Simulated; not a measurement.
# The cost of calculations on C5H4FNO

C5H4FNO (SMILES N#CC1C=C(F)CO1) has 12 atoms, and is taken here as neutral and with spin multiplicity 1. A run at the r²SCAN-D4/def2-SVP level (132 basis functions) needed 1.6 s, on 4 threads of an Arm Neoverse V1. Every run below took under ten seconds.

Neighbour distances include: C–F 1.33 Å, C–O 1.41 to 1.43 Å, C–N 1.14 Å, C–C 1.32 to 1.51 Å. Single points, computed with an electronic-structure code. Each one ran with 4 threads of an Arm Neoverse V1.
- r²SCAN-D4 (def2-SVP, 132 functions; no search from other starts): 1.6 s; energy −422.14228 hartree
- HF (STO-3G, 44 functions): 0.18 s; energy −414.92408 hartree

No cost ratio is given, since the runs differ in settings.

The r²SCAN-D4/def2-SVP run was launched with `dft run input.yaml --threads 4 --pin off --max-ram 7830MiB --events-out events.jsonl --progress --plain --runs-dir runs`.

Times are wall-clock times, each measured once on a host shared with other jobs, which makes it rough. The program was a development build of December 2026, and later builds may differ in speed. Unless noted, its times include a search for a lower state from other starts. The results hold for the settings shown, and need not be converged.
